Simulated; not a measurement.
# Hf32AgO64 at 2 levels of theory: results, times and hardware

The system is a supercell of composition Hf32AgO64. A run at the HSE06 level (97 atoms, 1×1×1 shifted k mesh) finished in 2.8 min, on one NVIDIA GB300 GPU and 8 threads of an Arm Neoverse V2. Every run below took under five minutes.

Cell: 97 atoms, edges of 10.457, 10.035 and 10.083 Å, angles of 90°, 10.91 Å³ per atom. Single point with forces, populations and analysis of states, run with an electronic-structure code. Settings: plane waves to 420 eV with PAW; a 1×1×1 shifted k mesh; spin-polarised; symmetry off. HSE06 took 2.8 min on one NVIDIA GB300 GPU and 8 threads of an Arm Neoverse V2. Result: gap 1.29 eV, largest force 0.167 eV/Å, net moment 1.00 μB.

Starting cell: 97 atoms, edges of 10.457, 10.035 and 10.083 Å, angles of 90°, 10.91 Å³ per atom. Its atoms' positions may differ from those above. Relaxation of the atoms, computed with an electronic-structure code. Further output: populations. Settings: plane waves to 420 eV with PAW; a 1×1×1 shifted k mesh; spin-polarised; symmetry off. PBEsol took 31 s on one NVIDIA GB300 GPU and 8 threads of an Arm Neoverse V2. Result: gap 0.34 eV, net moment 1.00 μB.

The HSE06 run was launched with `dft run in.yaml --threads 8 --pin off --max-ram 118750MiB --runs-dir r --events-out ev --progress --plain --backend cuda --devices 0,`.

Times are wall-clock times, each measured once on a shared host, where other jobs can slow it. Other jobs may have used the GPU too. The times of the program are those of a development build of December 2026. With spin, its times can include a search for a lower state. Gaps lie between the cell's highest filled and lowest empty level on the k mesh. The results hold for the settings shown, and need not be converged.
